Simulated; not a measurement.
# How long does r²SCAN take for VSe?

The system is a crystal of composition VSe. A run at the r²SCAN level (4 atoms, 12×12×6 k mesh) needed 23 s, on 1 thread of an Intel Xeon Platinum 8488C (Sapphire Rapids). Every run below took under five minutes.

Cell: 4 atoms, space group P4/nmm, edges of 3.235, 3.235 and 7.323 Å, angles of 90°, 19.16 Å³ per atom. Single points with forces and stress, computed with an electronic-structure code. Settings: a 12×12×6 k mesh; no spin polarisation. Hardware for each run: 1 thread of an Intel Xeon Platinum 8488C (Sapphire Rapids).
- PBE (plane waves to 420 eV with PAW; also bands on a path, DOS, Bader charges, populations and fields on a grid): 61 s; no gap, pressure 0.0 GPa, largest force 0.001 eV/Å
- r²SCAN (plane waves to 500 eV with PAW): 23 s; no gap, pressure −1.3 GPa, largest force 0.188 eV/Å

No ratio is drawn from the two times, since the runs differ in settings.

The r²SCAN run was launched with `dft run input.yaml --threads 1 --pin off --max-ram 2560MiB --backend cpu --events-out ev --progress --plain --runs-dir out`.

Times are wall-clock times, each measured once on a shared host, where other jobs can slow it. The times of the program are those of a development build of December 2026. The results hold for the settings shown, and need not be converged.
